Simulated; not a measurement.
# How long does CCSD(T) take for CH2As?

CH2As has 4 atoms, and is taken here as neutral and with spin multiplicity 6, which need not be its ground state. A run at the CCSD(T)/def2-QZVPP level (206 basis functions) finished in 6.3 min, on 1 thread of an AMD EPYC 7R43 (Zen 3). Every run below took under ten minutes.

Neighbour distances: C–As 1.99 Å, C–H 1.08 Å. Single points, run with an electronic-structure code.

| Method | Basis | Energy (hartree) | Correlation energy (hartree) | Wall time | Hardware | Notes |
| --- | --- | --- | --- | --- | --- | --- |
| BLYP | def2-QZVPP (206 functions) | −2274.91815 | – | 6.0 s | 1 thread, AMD EPYC 7R43 (Zen 3) | unrestricted |
| PBE | def2-QZVPP (206 functions) | −2274.50120 | – | 4.9 s | 1 thread, AMD EPYC 7R43 (Zen 3) | unrestricted |
| B97M-V | def2-QZVPP (206 functions) | −2274.47312 | – | 21 s | 1 thread, AMD EPYC 7R43 (Zen 3) | unrestricted |
| r²SCAN | def2-QZVPP (206 functions) | −2274.86210 | – | 12 s | 1 thread, AMD EPYC 7R43 (Zen 3) | unrestricted |
| HF | def2-QZVPP (206 functions) | −2273.02154 | – | 9.0 s | 1 thread, AMD EPYC 7R43 (Zen 3) | unrestricted |
| B3LYP | def2-QZVPP (206 functions) | −2274.93100 | – | 8.5 s | 1 thread, AMD EPYC 7R43 (Zen 3) | unrestricted |
| PBE0 | def2-QZVPP (206 functions) | −2274.57286 | – | 9.0 s | 1 thread, AMD EPYC 7R43 (Zen 3) | unrestricted |
| ωB97M-V | def2-QZVPP (206 functions) | −2274.73513 | – | 23 s | 1 thread, AMD EPYC 7R43 (Zen 3) | unrestricted |
| B2PLYP | def2-QZVPP (206 functions) | −2274.43896 | – | 17 s | 1 thread, AMD EPYC 7R43 (Zen 3) | 15 frozen orbitals; unrestricted |
| CCSD(T) | def2-TZVPP (107 functions) | −2273.21488 | −0.25156 | 9.5 s | 1 × NVIDIA H100 + 2 threads, AMD EPYC 7R13 (Zen 3) | 15 frozen orbitals; restricted open-shell |
| CCSD(T) | def2-QZVPP (206 functions) | −2273.27892 | −0.26540 | 6.3 min | 1 thread, AMD EPYC 7R43 (Zen 3) | 15 frozen orbitals; restricted open-shell |

No ratio to PBE/def2-QZVPP is drawn for the higher levels, because of different hardware or settings or searches for a lower state.

The CCSD(T)/def2-QZVPP run was launched with `dft run in.yaml --threads 1 --pin off --events-out ev --progress --plain --max-ram 2393MiB`.

Times are wall-clock times, each measured once on a host shared with other jobs, which makes it rough. Other jobs may have used the GPU too. The times of the program are those of a development build of December 2026. Unless noted, its times include a search for a lower state from other starts. Results belong to these settings; their convergence is not shown here.
